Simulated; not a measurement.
# Si54As at 2 levels of theory: results, times and hardware

The system is a supercell of composition Si54As. A run at the HSE06 level (55 atoms, 1×1×1 shifted k mesh) needed 86 s, on 8 threads of an Intel Xeon 6975P-C (Granite Rapids), building on an earlier run. Every run below took under five minutes.

Cell: 55 atoms, edges of 11.603 Å, angles of 60°, 20.08 Å³ per atom. Single points with forces, run with an electronic-structure code. Settings: spin-polarised; total moment held. Each one ran with 8 threads of an Intel Xeon 6975P-C (Granite Rapids).
- r²SCAN (plane waves to 500 eV with PAW (an earlier set); 2×2×2 shifted mesh): 42 s; gap 0.07 eV, largest force 0.327 eV/Å, net moment 1.00 μB
- HSE06 (plane waves to 420 eV with PAW (an earlier set); 1×1×1 shifted mesh; started from an earlier run; also populations, field gradients and analysis of states): 86 s; largest force 0.335 eV/Å

No cost ratio is given, since the runs differ in settings. At one k point in this cell, the results of HSE06 may be off.

The HSE06 run was launched with `dft run input.yaml --threads 8 --pin off --max-ram 19783MiB --backend cpu --events-out ev --progress --plain --runs-dir out`.

Times are wall-clock times, each measured once on a shared host, where other jobs can slow it. The times of the program are those of a development build of December 2026. With spin, its times can include a search for a lower state. Gaps lie between the cell's highest filled and lowest empty level on the k mesh. Results belong to these settings; their convergence is not shown here.
